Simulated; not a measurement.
# Ti2W3 at 2 levels of theory: results, times and hardware

The system is a crystal of composition Ti2W3. A run at the r²SCAN level (5 atoms, 14×14×14 k mesh) needed 1.8 min, on 4 threads of an Intel Xeon at 2.7 GHz.

Cell: 5 atoms, space group Fmmm, edges of 11.624, 11.510 and 2.773 Å, angles of 85.5°, 80.8° and 13.8°, 16.45 Å³ per atom. Single points with forces and stress, run with an electronic-structure code. Settings: no spin polarisation.
- PBE (plane waves to 420 eV with PAW; 6×6×6 mesh): 6.2 s on 1 thread of an AMD EPYC 7R43 (Zen 3); no gap, pressure 0.2 GPa, largest force 0.136 eV/Å
- r²SCAN (plane waves to 500 eV with PAW; 14×14×14 mesh; also bands on a path, DOS, Bader charges, populations and fields on a grid): 1.8 min on 4 threads of an Intel Xeon at 2.7 GHz; no gap, pressure −2.7 GPa, largest force 0.103 eV/Å

No cost ratio is given, since the runs differ in hardware and settings.

The r²SCAN run was launched with `dft run input.yaml --threads 4 --pin off --max-ram 8192MiB --backend cpu --events-out ev --progress --plain --runs-dir out`.

Each time is the wall time of a single run on a shared host, where other jobs can slow it. The program was a development build of December 2026, and later builds may differ in speed. Results belong to these settings; their convergence is not shown here.
